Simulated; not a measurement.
# What PBE and CCSD(T) cost for BiH2Br

BiH2Br has 4 atoms, and is taken here with a charge of −1 and with spin multiplicity 2. A run at the CCSD(T)/def2-TZVPD level (131 basis functions) took 34 s, on 2 threads of an Intel Xeon 6975P-C (Granite Rapids), building on an earlier run.

Neighbour distances: Bi–Br 2.61 Å, Bi–H 1.80 Å. Single points, computed with an electronic-structure code. Settings: def2-TZVPD (131 functions); unrestricted; core potential. Each run used 2 threads of an Intel Xeon 6975P-C (Granite Rapids).

| Method | Energy (hartree) | Correlation energy (hartree) | Wall time | Notes |
| --- | --- | --- | --- | --- |
| PBE-D4 | −2789.67493 | – | 1.4 s | no search from other starts; started from an earlier run |
| r²SCAN-D4 | −2790.11912 | – | 3.0 s | no search from other starts; started from an earlier run |
| PBE0-D4 | −2789.73803 | – | 2.5 s |  |
| CCSD(T) | −2787.89374 | −0.73996 | 34 s | 13 frozen orbitals; no search from other starts; started from an earlier run |

No ratio to PBE-D4 is drawn for r²SCAN-D4, PBE0-D4 or CCSD(T), because of different settings or a start from an earlier run. The highest filled level lies above zero in at least one run, where the extra charge is then held only by the finite basis.

The CCSD(T) run was launched with `dft run in.yaml --threads 2 --pin off --events-out ev --progress --plain --max-ram 4352MiB`.

Times are wall-clock times, each measured once on a shared host, where other jobs can slow it. The program was a development build of December 2026, and later builds may differ in speed. Unless noted, its times include a search for a lower state from other starts. Results belong to these settings; their convergence is not shown here.
